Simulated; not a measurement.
# C3H5ClF: results and run times by method

C3H5ClF (SMILES CC1(F)C[Cl+]1) has 10 atoms, and is taken here with a charge of +1 and with spin multiplicity 1. A run at the r²SCAN-D4/def2-SVP level (99 basis functions) needed 1.9 s, on 2 threads of an Arm Neoverse V1. Every run below took under ten seconds.

Neighbour distances: C–Cl 1.82 to 2.09 Å, C–F 1.30 Å, C–C 1.46 to 1.47 Å, C–H 1.09 to 1.10 Å. Single points, computed with an electronic-structure code. Hardware for each run: 2 threads of an Arm Neoverse V1.
- r²SCAN-D4 (def2-SVP, 99 functions; no search from other starts): 1.9 s; energy −676.58410 hartree
- HF (STO-3G, 34 functions): 0.14 s; energy −667.47130 hartree

No ratio is drawn from the two times, since the runs differ in settings.

The r²SCAN-D4/def2-SVP run was launched with `dft run input.yaml --threads 2 --pin off --max-ram 4350MiB --events-out events.jsonl --progress --plain --runs-dir runs`.

Times are wall-clock times, each measured once on a host shared with other jobs, which makes it rough. The times of the program are those of a development build of December 2026. Unless noted, its times include a search for a lower state from other starts. The results hold for the settings shown, and need not be converged.
